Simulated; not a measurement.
# What PBE and r²SCAN cost for CaMgPd

The system is a crystal of composition CaMgPd. A relaxation of cell and atoms at the r²SCAN level (12 atoms, 6×10×6 k mesh) finished in 9.5 min, on 4 threads of an Arm Neoverse N1.

Starting cell: 12 atoms, space group Pnma, edges of 7.326, 4.322 and 8.486 Å, angles of 90°, 22.39 Å³ per atom. Relaxations of cell and atoms, run with an electronic-structure code. Settings: a 6×10×6 k mesh; no spin polarisation.

| Method | Basis | Relaxed volume (Å³/atom) | Gap (eV) | Wall time | Hardware |
| --- | --- | --- | --- | --- | --- |
| PBE | PAW, 420 eV | 22.77 | none | 13 min | 1 thread, Arm Neoverse V1 |
| r²SCAN | PAW, 500 eV | 22.34 | none | 9.5 min | 4 threads, Arm Neoverse N1 |

No cost ratio is given, since the runs differ in hardware and settings.

The r²SCAN run was launched with `dft run input.yaml --threads 4 --pin off --max-ram 8192MiB --backend cpu --events-out ev --progress --plain --runs-dir out`.

Times are wall-clock times, each measured once on a host shared with other jobs, which makes it rough. The program was a development build of December 2026, and later builds may differ in speed. The results hold for the settings shown, and need not be converged.
